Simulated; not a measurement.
# CH3Si2 at 6 levels of theory: results, times and hardware

CH3Si2 has 6 atoms, and is taken here as neutral and with spin multiplicity 2. A run at the CCSD(T)/def2-TZVPP level (157 basis functions) needed 72 s, on 2 threads of an Intel Xeon Platinum 8175M (Skylake). Every run below took under five minutes.

Neighbour distances: Si–C 1.67 to 1.70 Å, Si–H 1.48 to 1.50 Å. Single points, run with an electronic-structure code. Settings: def2-TZVPP (157 functions); unrestricted. Hardware for each run: 2 threads of an Intel Xeon Platinum 8175M (Skylake).
- PBE-D4: 6.0 s; energy −618.42654 hartree
- r²SCAN-D4: 9.5 s; energy −618.69560 hartree
- B3LYP-D4: 6.0 s; energy −618.82357 hartree
- PBE0-D4: 6.5 s; energy −618.47638 hartree
- ωB97M-V: 16 s; energy −618.70108 hartree
- CCSD(T) (11 frozen orbitals): 72 s; energy −617.78078 hartree, correlation energy −0.41596 hartree

No ratio to PBE-D4 is drawn for the higher levels, because of different settings or searches for a lower state. ⟨S²⟩ of the unrestricted determinant reaches 1.45, against 0.75 for a pure spin state. The T1 diagnostic reaches 0.073, so coupled cluster is less dependable here than usual.

The CCSD(T) run was launched with `dft run in.yaml --threads 2 --pin off --events-out ev --progress --plain --max-ram 4352MiB`.

Times are wall-clock times, each measured once on a host shared with other jobs, which makes it rough. The program was a development build of December 2026, and later builds may differ in speed. Unless noted, its times include a search for a lower state from other starts. The results hold for the settings shown, and need not be converged.
